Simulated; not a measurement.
Timings for C5H9BF2: HF and r²SCAN

C5H9BF2 (SMILES CC1CCC1B(F)F) has 17 atoms, and is taken here as neutral and with spin multiplicity 1. A run at the r²SCAN-D4/def2-SVP level (157 basis functions) took 2.4 s, on 4 threads of an Arm Neoverse V2. Every run below took under ten seconds.

Neighbour distances: B–F 1.32 Å, C–C 1.52 to 1.56 Å, B–C 1.58 Å, C–H 1.09 Å. Single points, computed with an electronic-structure code. Each run used 4 threads of an Arm Neoverse V2.

Method     Basis                     Energy (hartree)  Wall time  Notes
r²SCAN-D4  def2-SVP (157 functions)  −420.05522        2.4 s      no search from other starts
HF         STO-3G (49 functions)     −412.85736        0.20 s

No ratio is drawn from the two times, since the runs differ in settings.

The r²SCAN-D4/def2-SVP run was launched with:
    dft run input.yaml --threads 4 --pin off --max-ram 7830MiB --events-out events.jsonl --progress --plain --runs-dir runs

Each time is the wall time of a single run on a shared host, where other jobs can slow it. The program was a development build of December 2026, and later builds may differ in speed. Unless noted, its times include a search for a lower state from other starts. Results belong to these settings; their convergence is not shown here.
